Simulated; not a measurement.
# CHSSi at 6 levels of theory: results, times and hardware

CHSSi has 4 atoms, and is taken here with a charge of −1 and with spin multiplicity 1. A run at the CCSD(T)/def2-TZVPPD level (153 basis functions) finished in 14 s, on 2 threads of an Arm Neoverse V1.

Neighbour distances: Si–S 2.28 Å, C–S 1.90 Å, Si–C 1.76 Å, S–H 1.37 Å. Single points, run with an electronic-structure code. Settings: def2-TZVPPD (153 functions). Each run used 2 threads of an Arm Neoverse V1.
- PBE-D4: 1.6 s; energy −725.98387 hartree
- r²SCAN-D4: 4.1 s; energy −726.26193 hartree
- B3LYP-D4: 3.4 s; energy −726.38138 hartree
- PBE0-D4: 2.8 s; energy −726.03219 hartree, HOMO–LUMO gap 3.61 eV
- ωB97M-V: 8.0 s; energy −726.28391 hartree
- CCSD(T) (11 frozen orbitals): 14 s; energy −725.33378 hartree, correlation energy −0.51720 hartree

At the same numerical settings on the same kind of machine, r²SCAN-D4 took about 2.5 times as long as PBE-D4, ωB97M-V about 4.9 times and CCSD(T) about 8.5 times.

The CCSD(T) run was launched with `dft run in.yaml --threads 2 --pin off --events-out ev --progress --plain --max-ram 4352MiB`.

Each time is the wall time of a single run on a shared host, where other jobs can slow it. The program was a development build of December 2026, and later builds may differ in speed. Unless noted, its times include a search for a lower state from other starts. Results belong to these settings; their convergence is not shown here.
